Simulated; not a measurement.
# What r²SCAN and CCSD(T) cost for C3H10O2Si

C3H10O2Si (SMILES CCC[SiH](O)O) has 16 atoms, and is taken here as neutral and with spin multiplicity 1. A run at the CCSD(T)/def2-SVP level (138 basis functions) finished in 63 s, on 2 threads of an Intel Xeon at 2.5 GHz (Skylake/Cascade Lake). Every run below took under five minutes.

Neighbour distances include: Si–O 1.67 Å, Si–C 1.87 Å, C–C 1.52 to 1.53 Å, Si–H 1.49 Å. Single points, computed with an electronic-structure code. Each one ran with 2 threads of an Intel Xeon at 2.5 GHz (Skylake/Cascade Lake).

| Method | Basis | Energy (hartree) | Correlation energy (hartree) | HOMO–LUMO gap (eV) | Dipole (D) | Wall time | Notes |
| --- | --- | --- | --- | --- | --- | --- | --- |
| PBE0 | def2-SVPD (210 functions) | −559.68435 | – | 8.45 | 0.67 | 18 s | also forces |
| MP2 | def2-TZVPP (337 functions) | −559.46434 | −1.13556 | – | – | 33 s | 10 frozen orbitals |
| CCSD(T) | def2-SVP (138 functions) | −558.88784 | −0.99349 | – | – | 63 s | 10 frozen orbitals |

No ratio to PBE0/def2-SVPD is drawn for MP2/def2-TZVPP or CCSD(T)/def2-SVP, since the runs differ in settings.

Another geometry was used too. Neighbour distances include: Si–O 1.62 to 1.64 Å, Si–C 1.90 Å, C–C 1.52 to 1.53 Å, Si–H 1.47 Å. Single point, computed with an electronic-structure code. Settings: def2-SVP (138 functions); no search from other starts. r²SCAN-D4 took 9.0 s on 2 threads of an Intel Xeon at 2.5 GHz (Skylake/Cascade Lake). Result: energy −559.90043 hartree.

The CCSD(T)/def2-SVP run was launched with `dft run input.yaml --threads 2 --pin off --max-ram 4350MiB --events-out events.jsonl --progress --plain --runs-dir runs`.

Times are wall-clock times, each measured once on a shared host, where other jobs can slow it. The times of the program are those of a development build of December 2026. Unless noted, its times include a search for a lower state from other starts. The results hold for the settings shown, and need not be converged.
